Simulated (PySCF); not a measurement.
# The cost of calculations on LrH5O

LrH5O has 7 atoms, and is taken here as neutral and with spin multiplicity 1. A run at the r²SCAN level (126 basis functions) needed 26 s in PySCF, on 2 threads of an Intel Xeon Platinum 8488C (Sapphire Rapids), building on an earlier run. Every run below took under a minute.

Neighbour distances: Lr–O 2.36 Å, Lr–H 1.97 to 1.98 Å, O–H 0.97 Å. Single points with forces, computed with PySCF 2.14.0. Settings: Lr Stuttgart RSC 1997 with ECP60, H def2-SVP, O def2-SVP (126 functions); density fitting; started from an earlier run. Hardware for each run: 2 threads of an Intel Xeon Platinum 8488C (Sapphire Rapids).
- r²SCAN: 26 s; energy −1086.31617 hartree, HOMO–LUMO gap 4.37 eV, dipole 6.27 D
- HF: 5.6 s; energy −1082.24293 hartree, HOMO–LUMO gap 9.77 eV, dipole 6.52 D

No ratio is drawn from the two times, because of a start from an earlier run.

The r²SCAN run was launched with `OMP_NUM_THREADS=2 python run.py`.

Times are wall-clock times, each measured once on a host shared with other jobs, which makes it rough. The results hold for the settings shown, and need not be converged.
